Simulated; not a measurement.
AlSnSi2H6 at 2 levels of theory: results, times and hardware

AlSnSi2H6 has 10 atoms, and is taken here with a charge of +1 and with spin multiplicity 1. A run at the r²SCAN-D4/def2-SVP level (110 basis functions) finished in 1.6 s, on 2 threads of an Intel Xeon 6975P-C (Granite Rapids). Every run below took under ten seconds.

Neighbour distances include: Sn–Si 2.65 Å, Al–Sn 2.60 Å, Al–Si 2.49 to 2.85 Å, Sn–H 1.89 Å. Single points, run with an electronic-structure code. Each one ran with 2 threads of an Intel Xeon 6975P-C (Granite Rapids).

Method     Basis                     Energy (hartree)  HOMO–LUMO gap (eV)  Wall time  Notes
r²SCAN-D4  def2-SVP (110 functions)  −1038.70058       2.11                1.6 s      no search from other starts; core potential
HF         STO-3G (60 functions)     −6776.70760       –                   0.62 s

No cost ratio is given, since the runs differ in settings.

The r²SCAN-D4/def2-SVP run was launched with:
    dft run input.yaml --threads 2 --pin off --max-ram 4350MiB --events-out events.jsonl --progress --plain --runs-dir runs

Times are wall-clock times, each measured once on a shared host, where other jobs can slow it. The program was a development build of December 2026, and later builds may differ in speed. Unless noted, its times include a search for a lower state from other starts. The results hold for the settings shown, and need not be converged.
